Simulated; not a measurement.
# How long does CCSD(T) take for CH3NZn?

CH3NZn has 6 atoms, and is taken here as neutral and with spin multiplicity 1. A run at the CCSD(T)/def2-TZVPP level (168 basis functions) finished in 34 s, on 2 threads of an Arm Neoverse V1. Every run below took under a minute.

Neighbour distances: C–N 1.26 Å, N–H 1.02 Å, C–H 1.09 to 1.10 Å. No bond of normal length joins CH3N and Zn, which come within 3.10 Å. Single points, run with an electronic-structure code. Each one ran with 2 threads of an Arm Neoverse V1.

| Method | Basis | Energy (hartree) | Correlation energy (hartree) | HOMO–LUMO gap (eV) | Dipole (D) | Wall time | Notes |
| --- | --- | --- | --- | --- | --- | --- | --- |
| BLYP-D4 | def2-TZVPP (168 functions) | −1874.13705 | – | 3.22 | – | 1.7 s |  |
| revPBE-D4 | def2-TZVPP (168 functions) | −1873.93405 | – | 3.16 | – | 1.7 s |  |
| B97M-V | def2-TZVPP (168 functions) | −1873.69873 | – | 3.48 | – | 8.0 s |  |
| r²SCAN-D4 | def2-TZVPP (168 functions) | −1873.98540 | – | 3.59 | 3.08 | 4.0 s | also forces |
| BHLYP-D4 | def2-TZVPP (168 functions) | −1873.96991 | – | 6.92 | – | 2.3 s |  |
| HSE06-D4 | def2-TZVPP (168 functions) | −1873.69335 | – | 4.27 | – | 2.7 s |  |
| PBE0-D4 | def2-TZVPP (168 functions) | −1873.70030 | – | 5.07 | – | 2.3 s |  |
| PBE-QIDH | def2-TZVPP (168 functions) | −1873.42893 | – | – | – | 4.2 s | 11 frozen orbitals |
| MP2 | def2-QZVPP (304 functions) | −1872.84461 | −0.92328 | – | – | 12 s | 11 frozen orbitals |
| RPA@PBE | def2-TZVPP (168 functions) | −1873.05047 | −1.22622 | – | – | 6.0 s | 11 frozen orbitals |
| CCSD(T) | def2-TZVPP (168 functions) | −1872.74689 | −0.87006 | – | – | 34 s | 11 frozen orbitals |

On like hardware and at like settings, PBE-QIDH/def2-TZVPP took about 2.5 times as long as BLYP-D4/def2-TZVPP, RPA@PBE/def2-TZVPP about 3.5 times and CCSD(T)/def2-TZVPP about 20 times. No ratio to BLYP-D4/def2-TZVPP is drawn for r²SCAN-D4/def2-TZVPP or MP2/def2-QZVPP, since the runs differ in settings.

The CCSD(T)/def2-TZVPP run was launched with `dft run in.yaml --threads 2 --pin off --events-out ev --progress --plain --max-ram 4352MiB`.

Times are wall-clock times, each measured once on a host shared with other jobs, which makes it rough. The program was a development build of December 2026, and later builds may differ in speed. Unless noted, its times include a search for a lower state from other starts. The results hold for the settings shown, and need not be converged.
